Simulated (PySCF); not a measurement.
RaCl3: results and run times by method

RaCl3 has 4 atoms, and is taken here with a charge of −1 and with spin multiplicity 1. A run at the PBE0 level (94 basis functions) took 3.2 s in PySCF, on 2 threads of an Arm Neoverse V1, building on an earlier run. Every run below took under ten seconds.

Neighbour distances: Ra–Cl 2.93 Å. Single points with forces, computed with PySCF 2.14.0. Settings: Ra CRENBL with ECP78, Cl def2-SVP (94 functions); density fitting; started from an earlier run. Each run used 2 threads of an Arm Neoverse V1.

Method  Energy (hartree)  HOMO–LUMO gap (eV)  Wall time
BP86    −1404.75979       3.75                2.9 s
M06-L   −1404.58573       4.71                4.2 s
HF      −1402.14049       10.20               2.3 s
PBE0    −1404.13355       5.49                3.2 s

No ratio to BP86 is drawn for M06-L or PBE0, because of a start from an earlier run.

The PBE0 run was launched with:
    OMP_NUM_THREADS=2 python run.py

Each time is the wall time of a single run on a host shared with other jobs, which makes it rough. The results hold for the settings shown, and need not be converged.
